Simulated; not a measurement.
# C2HPSi at 3 levels of theory: results, times and hardware

C2HPSi (SMILES C#C[Si]#P) has 5 atoms, and is taken here as neutral and with spin multiplicity 1. A run at the CCSD(T)/def2-TZVPP level (160 basis functions) took 16 s, on 1 thread of an Intel Xeon 6975P-C (Granite Rapids).

Neighbour distances: Si–P 1.95 Å, Si–C 1.78 Å, C–C 1.22 Å, C–H 1.08 Å. Single points, run with an electronic-structure code. Hardware for each run: 1 thread of an Intel Xeon 6975P-C (Granite Rapids).

| Method | Basis | Energy (hartree) | Correlation energy (hartree) | HOMO–LUMO gap (eV) | Dipole (D) | Wall time | Notes |
| --- | --- | --- | --- | --- | --- | --- | --- |
| PBE0 | def2-TZVPD (169 functions) | −707.22626 | – | 4.39 | 3.76 | 4.5 s | also forces |
| CCSD(T) | def2-TZVPP (160 functions) | −706.50486 | −0.60689 | – | – | 16 s | 12 frozen orbitals |

No cost ratio is given, since the runs differ in settings.

Another geometry was used too. Neighbour distances: Si–P 2.01 Å, Si–C 1.83 Å, C–C 1.21 Å, C–H 1.05 Å. Single point, run with an electronic-structure code. Settings: def2-SVP (69 functions); no search from other starts. r²SCAN-D4 took 0.97 s on 1 thread of an Intel Xeon 6975P-C (Granite Rapids). Result: energy −707.17423 hartree, HOMO–LUMO gap 3.01 eV.

The CCSD(T)/def2-TZVPP run was launched with `dft run input.yaml --threads 1 --pin off --max-ram 2610MiB --events-out events.jsonl --progress --plain --runs-dir runs`.

Each time is the wall time of a single run on a host shared with other jobs, which makes it rough. The program was a development build of December 2026, and later builds may differ in speed. Unless noted, its times include a search for a lower state from other starts. The results hold for the settings shown, and need not be converged.
